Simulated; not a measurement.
# Hg2F5 at 8 levels of theory: results, times and hardware

Hg2F5 has 7 atoms, and is taken here with a charge of −1 and with spin multiplicity 1. A run at the RPA@PBE/def2-TZVPD level (292 basis functions) finished in 17 s, on 4 threads of an Arm Neoverse V2, building on an earlier run. Every run below took under a minute.

Neighbour distances: Hg–F 2.03 to 2.32 Å. Single points, computed with an electronic-structure code. Settings: def2-TZVPD (292 functions); no search from other starts; core potential; started from an earlier run. Each run used 4 threads of an Arm Neoverse V2.

| Method | Energy (hartree) | Correlation energy (hartree) | HOMO–LUMO gap (eV) | Wall time | Notes |
| --- | --- | --- | --- | --- | --- |
| PBE-D4 | −806.14932 | – | 3.21 | 4.9 s | also forces |
| r²SCAN-D4 | −806.46507 | – | 3.71 | 8.5 s |  |
| HF | −802.51492 | – | 12.70 | 5.5 s |  |
| PBE0-D4 | −806.03931 | – | 5.70 | 8.0 s |  |
| r²SCAN0-D4 | −806.25913 | – | 6.07 | 12 s |  |
| PBE-QIDH | −805.60892 | – | – | 15 s | 5 frozen orbitals |
| MP2 | −804.71560 | −2.20068 | – | 11 s | 5 frozen orbitals |
| RPA@PBE | −805.47058 | −3.10990 | – | 17 s | 5 frozen orbitals |

No ratio to PBE-D4 is drawn for the higher levels, since the runs differ in settings.

The RPA@PBE run was launched with `dft run in.yaml --threads 4 --pin off --events-out ev --progress --plain --max-ram 4787MiB`.

Each time is the wall time of a single run on a shared host, where other jobs can slow it. The times of the program are those of a development build of December 2026. Results belong to these settings; their convergence is not shown here.
